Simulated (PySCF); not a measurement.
# C2H9BO2Si: results and run times by method

C2H9BO2Si (SMILES BCO[SiH2]OC) has 15 atoms, and is taken here as neutral and with spin multiplicity 1. An NMR calculation at the PBE0/pcSseg-1 level (154 basis functions) needed 15 s in PySCF, on 1 thread of an Intel Xeon Platinum 8488C (Sapphire Rapids). Every run below took under a minute.

Neighbour distances include: Si–O 1.62 Å, C–O 1.39 to 1.41 Å, B–C 1.56 Å, Si–H 1.46 to 1.47 Å. NMR calculations with field gradients, computed with PySCF 2.14.0 (with in-house routines). Settings: pcSseg-1 (154 functions); density fitting. Each run used 1 thread of an Intel Xeon Platinum 8488C (Sapphire Rapids).
- LDA (continuum solvent, dichloromethane; also a triplet excitation): 9.8 s; mean C shielding 113.5 ppm, mean H shielding 25.44 ppm, HOMO–LUMO gap 3.80 eV
- B97-D (also a triplet excitation): 24 s; mean C shielding 117.1 ppm, mean H shielding 26.51 ppm, HOMO–LUMO gap 3.96 eV
- PBE0: 15 s; mean C shielding 123.1 ppm, mean H shielding 26.39 ppm, HOMO–LUMO gap 6.20 eV

No ratio to LDA is drawn for PBE0, since the runs differ in settings.

Each time is the wall time of a single run on a host shared with other jobs, which makes it rough. Results belong to these settings; their convergence is not shown here.
